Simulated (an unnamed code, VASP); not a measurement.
Timings for FeAs2: PBE, HSE06 and more

The system is a crystal of composition FeAs2. A run at the HSE06 level (6 atoms, 4×4×6 k mesh) finished in 2.8 min in the unnamed code, on 4 threads of an Arm Neoverse V2.

Cell: 6 atoms, space group Pnnm, edges of 5.250, 5.967 and 2.872 Å, angles of 90°, 15.00 Å³ per atom. Single points with forces and stress, run with the unnamed code. Settings: no spin polarisation.

Method  Basis        k mesh  Gap (eV)  Pressure (GPa)  Largest force (eV/Å)  Wall time  Hardware                    Notes
PBE     PAW, 420 eV  4×4×6   0.29      3.0             0.221                 5.4 s      4 threads, Arm Neoverse N1
r²SCAN  PAW, 500 eV  6×4×8   0.52      0.0             0.003                 13 s       4 threads, Arm Neoverse V2  also bands on a path and fields on a grid
HF      PAW, 420 eV  4×4×6   5.99      13.0            1.850                 4.6 min    4 threads, Arm Neoverse V2  also bands on a path
HSE06   PAW, 420 eV  4×4×6   1.46      −2.9            0.188                 2.8 min    4 threads, Arm Neoverse V2  also bands on a path
PBE0    PAW, 420 eV  4×4×6   2.16      −3.0            0.206                 2.8 min    4 threads, Arm Neoverse V2  also bands on a path

No ratio to PBE is drawn for r²SCAN, HSE06 or PBE0, since the runs differ in hardware and settings. From PBE to HSE06 the gap goes from 0.29 to 1.46 eV.

Starting cell: 6 atoms, space group Pnnm, edges of 5.301, 5.986 and 2.882 Å, angles of 90°, 15.24 Å³ per atom. Relaxations of cell and atoms, run with VASP 6.6.1.

Method  Basis                 k mesh  Relaxed volume (Å³/atom)  Gap (eV)  Net moment (μB)  Hardware                                                  Notes
PBEsol  PAW (As, Fe), 520 eV  6×6×10  14.71                     0.22      –                4 MPI ranks, Intel Xeon Platinum 8488C (Sapphire Rapids)  no spin polarisation
r²SCAN  PAW (As, Fe), 600 eV  5×5×9   15.50                     none      2.05             1 MPI rank, Intel Xeon 6975P-C (Granite Rapids)           spin-polarised; also populations

The HSE06 run was launched with:
    dft run input.yaml --threads 4 --pin off --max-ram 7372MiB --backend cpu --events-out ev --progress --plain --runs-dir out

Times are wall-clock times, each measured once on a shared host, where other jobs can slow it. The times of the unnamed code are those of a development build of December 2026. Gaps are read on the k mesh, which can miss the band edges. Results belong to these settings; their convergence is not shown here.
